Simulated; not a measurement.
# The cost of calculations on CH2Br2

CH2Br2 (SMILES Br[CH-][BrH+]) has 5 atoms, and is taken here as neutral and with spin multiplicity 1. A run at the r²SCAN-D4/def2-SVP level (88 basis functions) finished in 1.8 s, on 2 threads of an Intel Xeon Platinum 8559C (Emerald Rapids). Every run below took under ten seconds.

Neighbour distances: C–Br 1.93 to 2.06 Å, Br–H 1.42 Å, C–H 1.10 Å. Single points, computed with an electronic-structure code. Each one ran with 2 threads of an Intel Xeon Platinum 8559C (Emerald Rapids).

| Method | Basis | Energy (hartree) | Wall time | Notes |
| --- | --- | --- | --- | --- |
| r²SCAN-D4 | def2-SVP (88 functions) | −5186.77066 | 1.8 s | no search from other starts |
| HF | STO-3G (43 functions) | −5127.70306 | 0.14 s |  |

No cost ratio is given, since the runs differ in settings.

The r²SCAN-D4/def2-SVP run was launched with `dft run input.yaml --threads 2 --pin off --max-ram 4350MiB --events-out events.jsonl --progress --plain --runs-dir runs`.

Times are wall-clock times, each measured once on a shared host, where other jobs can slow it. The times of the program are those of a development build of December 2026. Unless noted, its times include a search for a lower state from other starts. The results hold for the settings shown, and need not be converged.
